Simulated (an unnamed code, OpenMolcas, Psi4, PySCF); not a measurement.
# SiBrCl3: results and run times by method

SiBrCl3 has 5 atoms, and is taken here with a charge of +1 and with spin multiplicity 2. A run at the CCSDT(Q)/STO-3G level (54 basis functions) finished in 39 s in the unnamed code, on 1 thread of an Arm Neoverse V1.

Neighbour distances: Si–Br 2.19 Å, Si–Cl 2.02 Å. Single points, computed with the unnamed code. Settings: unrestricted.

| Method | Basis | Energy (hartree) | Correlation energy (hartree) | Wall time | Hardware | Notes |
| --- | --- | --- | --- | --- | --- | --- |
| PBE | cc-pVDZ (99 functions) | −4242.93967 | – | 1.7 min | 1 thread, Arm Neoverse V2 |  |
| revPBE | cc-pVDZ (99 functions) | −4243.49750 | – | 2.0 min | 1 thread, Arm Neoverse V2 |  |
| HF | cc-pVDZ (99 functions) | −4239.62998 | – | 2.6 min | 1 thread, Arm Neoverse V2 |  |
| B3LYP | cc-pVDZ (99 functions) | −4244.10197 | – | 2.8 min | 1 thread, Arm Neoverse V2 |  |
| PBE0 | cc-pVDZ (99 functions) | −4243.15149 | – | 3.2 min | 1 thread, Arm Neoverse V2 |  |
| MP2 | STO-3G (54 functions) | −4193.92349 | −0.05585 | 14 s | 1 thread, Arm Neoverse V1 | 29 frozen orbitals |
| RPA@PBE0 | cc-pVDZ (99 functions) | −4240.47334 | −0.89816 | 4.3 min | 1 thread, Arm Neoverse V2 | 29 frozen orbitals |
| CCSD(T) | STO-3G (54 functions) | −4193.93979 | −0.07216 | 15 s | 1 thread, Arm Neoverse V1 | 29 frozen orbitals |
| CCSDT | STO-3G (54 functions) | −4193.94046 | −0.07282 | 32 s | 1 thread, Arm Neoverse V1 | 29 frozen orbitals |
| CCSDT(Q) | STO-3G (54 functions) | −4193.94046 | −0.07281 | 39 s | 1 thread, Arm Neoverse V1 | 29 frozen orbitals |

No ratio to PBE/cc-pVDZ is drawn for the higher levels, because of different hardware or settings or searches for a lower state. CCSDT(Q)/STO-3G lies 0.67 millihartree below CCSD(T)/STO-3G.

The geometry is the same as above. Single points, computed with Psi4 1.11. Settings: cc-pVDZ (99 functions); unrestricted.

| Method | Energy (hartree) | Correlation energy (hartree) | Hardware | Notes |
| --- | --- | --- | --- | --- |
| SVWN5 | −4234.89878 | – | 1 thread, Intel Xeon 6975P-C (Granite Rapids) |  |
| M06-L | −4243.92138 | – | 1 thread, Intel Xeon Platinum 8375C (Ice Lake) |  |
| HF | −4239.58269 | – | 1 thread, Intel Xeon Platinum 8375C (Ice Lake) |  |
| HSE06 | −4243.20284 | – | 1 thread, Intel Xeon 6975P-C (Granite Rapids) |  |
| DSD-PBEP86 | −4241.76616 | – | 1 thread, Intel Xeon Platinum 8488C (Sapphire Rapids) | 29 frozen orbitals; density fitting for correlation |
| MP2 | −4240.21052 | −0.62783 | 1 thread, Intel Xeon Platinum 8375C (Ice Lake) | 29 frozen orbitals |
| MP3 | −4240.25025 | −0.66755 | 1 thread, Intel Xeon Platinum 8488C (Sapphire Rapids) | 29 frozen orbitals |
| CCSD | −4240.24995 | −0.66726 | 1 thread, Intel Xeon Platinum 8488C (Sapphire Rapids) | 29 frozen orbitals |

No ratio to SVWN5 is drawn for the higher levels, since the runs differ in hardware or settings. MP2 gives 94 % of the correlation energy of CCSD.

The geometry is the same as above. Single points, run with PySCF 2.14.0. Settings: cc-pVDZ (99 functions); unrestricted. Each run used 1 thread of an Arm Neoverse N1.

| Method | Energy (hartree) | Correlation energy (hartree) | Notes |
| --- | --- | --- | --- |
| r²SCAN | −4243.90080 | – |  |
| B3LYP | −4244.10197 | – |  |
| B2PLYP | −4243.02260 | – | 29 frozen orbitals |
| CCSD(T) | −4240.29047 | −0.66050 | 29 frozen orbitals |

The geometry is the same as above. Single points, computed with OpenMolcas 26.06. Settings: cc-pVDZ (99 functions); unrestricted. Each one ran with 1 thread of an Arm Neoverse V2.

| Method | Energy (hartree) |
| --- | --- |
| PBE | −4242.93966 |
| r²SCAN | −4243.90085 |
| HF | −4239.62998 |
| B3LYP | −4244.10197 |

The CCSDT(Q)/STO-3G run was launched with `dft run in.yaml --threads 1 --pin off --max-ram 3480MiB --events-out events.jsonl --progress --plain --runs-dir runs`.

Times are wall-clock times, each measured once on a shared host, where other jobs can slow it. The times of the unnamed code are those of a development build of December 2026. Unless noted, its times include a search for a lower state from other starts. Results belong to these settings; their convergence is not shown here.
